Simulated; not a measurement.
The cost of calculations on CHGeSi

CHGeSi has 4 atoms, and is taken here as neutral and with spin multiplicity 2. A run at the CCSDT(Q)/cc-pVDZ level (64 basis functions) took 56 s, on 1 thread of an Intel Xeon Platinum 8488C (Sapphire Rapids). Every run below took under a minute.

Neighbour distances: Ge–Si 2.50 Å, Ge–C 1.91 Å, Si–C 1.74 Å, C–H 1.08 Å. Single points, run with an electronic-structure code. Hardware for each run: 1 thread of an Intel Xeon Platinum 8488C (Sapphire Rapids).

Method    Basis                   Energy (hartree)  Correlation energy (hartree)  Dipole (D)  Wall time  Notes
BLYP      cc-pVDZ (64 functions)  −2405.13584       –                             –           2.3 s      unrestricted
PBE       cc-pVDZ (64 functions)  −2404.57940       –                             –           2.5 s      unrestricted
r²SCAN    cc-pVDZ (64 functions)  −2405.02522       –                             0.86        6.0 s      unrestricted; also forces
HF        cc-pVDZ (64 functions)  −2402.63704       –                             –           2.5 s      unrestricted
B3LYP     cc-pVDZ (64 functions)  −2405.15166       –                             –           2.6 s      unrestricted
BHLYP     cc-pVDZ (64 functions)  −2405.04114       –                             –           2.4 s      unrestricted
PBE0      cc-pVDZ (64 functions)  −2404.65739       –                             0.81        3.1 s      unrestricted; also forces
B2PLYP    cc-pVDZ (64 functions)  −2404.50489       –                             –           3.5 s      20 frozen orbitals; unrestricted
MP2       cc-pVDZ (64 functions)  −2420.60672       −0.29559                      –           4.2 s      15 frozen orbitals; unrestricted; scalar-relativistic; also forces
RPA@PBE   cc-pVDZ (64 functions)  −2403.08249       −0.47860                      –           3.8 s      20 frozen orbitals; unrestricted
CCSD(T)   cc-pVDZ (64 functions)  −2402.95895       −0.32191                      –           17 s       20 frozen orbitals; unrestricted; also forces
CCSDT     STO-3G (33 functions)   −2375.36787       −0.17703                      –           5.5 s      15 frozen orbitals; restricted open-shell
CCSDT(Q)  cc-pVDZ (64 functions)  −2402.96167       −0.32462                      –           56 s       20 frozen orbitals; unrestricted

No ratio to PBE/cc-pVDZ is drawn for the higher levels, because of different settings or searches for a lower state. CCSDT(Q)/cc-pVDZ lies 2.72 millihartree below CCSD(T)/cc-pVDZ.

The CCSDT(Q)/cc-pVDZ run was launched with:
    dft run in.yaml --threads 1 --pin off --events-out ev --progress --plain --max-ram 2393MiB

Times are wall-clock times, each measured once on a host shared with other jobs, which makes it rough. The times of the program are those of a development build of December 2026. Unless noted, its times include a search for a lower state from other starts. Results belong to these settings; their convergence is not shown here.
